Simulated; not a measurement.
# Timings for BaZn2P2: PBE, HSE06 and more

The system is a crystal of composition BaZn2P2. A run at the HSE06 level (5 atoms, 6×6×6 k mesh) finished in 4.6 min, on 4 threads of an Arm Neoverse V2. Every run below took under five minutes.

Cell: 5 atoms, space group I4/mmm, edges of 7.220 Å, angles of 147.8°, 147.8° and 46.1°, 21.27 Å³ per atom. Single points with forces, stress and bands on a path, computed with an electronic-structure code. Settings: no spin polarisation. Hardware for each run: 4 threads of an Arm Neoverse V2.
- PBE (plane waves to 420 eV with PAW; 10×10×10 mesh; also fields on a grid): 8.7 s; no gap, pressure 1.2 GPa, largest force 0.283 eV/Å
- r²SCAN (plane waves to 500 eV with PAW; 10×10×10 mesh): 13 s; gap 0.15 eV, pressure 0.0 GPa, largest force 0.005 eV/Å
- HSE06 (plane waves to 420 eV with PAW; 6×6×6 mesh): 4.6 min; gap 0.55 eV, pressure 0.8 GPa, largest force 0.192 eV/Å

No ratio to PBE is drawn for r²SCAN or HSE06, since the runs differ in settings.

The HSE06 run was launched with `dft run input.yaml --threads 4 --pin off --max-ram 4608MiB --backend cpu --events-out ev --progress --plain --runs-dir out`.

Times are wall-clock times, each measured once on a host shared with other jobs, which makes it rough. The program was a development build of December 2026, and later builds may differ in speed. Gaps are read on the k mesh, which can miss the band edges. Results belong to these settings; their convergence is not shown here.
